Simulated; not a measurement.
# AlBPN at 3 levels of theory: results, times and hardware

AlBPN has 4 atoms, and is taken here as neutral and with spin multiplicity 3, which need not be its ground state. A run at the CCSD(T)/def2-TZVPP level (146 basis functions) took 44 s, on 2 threads of an Arm Neoverse V1. Every run below took under a minute.

Neighbour distances include: Al–P 2.46 Å, P–N 1.84 Å, Al–N 1.83 Å, B–P 1.86 Å. Single points, computed with an electronic-structure code. Settings: unrestricted. Each run used 2 threads of an Arm Neoverse V1.
- r²SCAN-D4 (def2-SVP, 64 functions; no search from other starts): 1.9 s; energy −662.96372 hartree
- HF (STO-3G, 28 functions): 0.32 s; energy −653.94814 hartree

No cost ratio is given, since the runs differ in settings.

Another geometry was used too. Neighbour distances include: Al–P 2.65 Å, P–N 1.90 Å, Al–N 1.86 Å, B–P 1.91 Å. Single point, computed with an electronic-structure code. Settings: def2-TZVPP (146 functions); unrestricted. CCSD(T) (12 frozen orbitals) took 44 s on 2 threads of an Arm Neoverse V1. Result: energy −662.28473 hartree, correlation energy −0.50209 hartree.

The CCSD(T)/def2-TZVPP run was launched with `dft run input.yaml --threads 2 --pin off --max-ram 4350MiB --events-out events.jsonl --progress --plain --runs-dir runs`.

Times are wall-clock times, each measured once on a shared host, where other jobs can slow it. The program was a development build of December 2026, and later builds may differ in speed. Unless noted, its times include a search for a lower state from other starts. The results hold for the settings shown, and need not be converged.
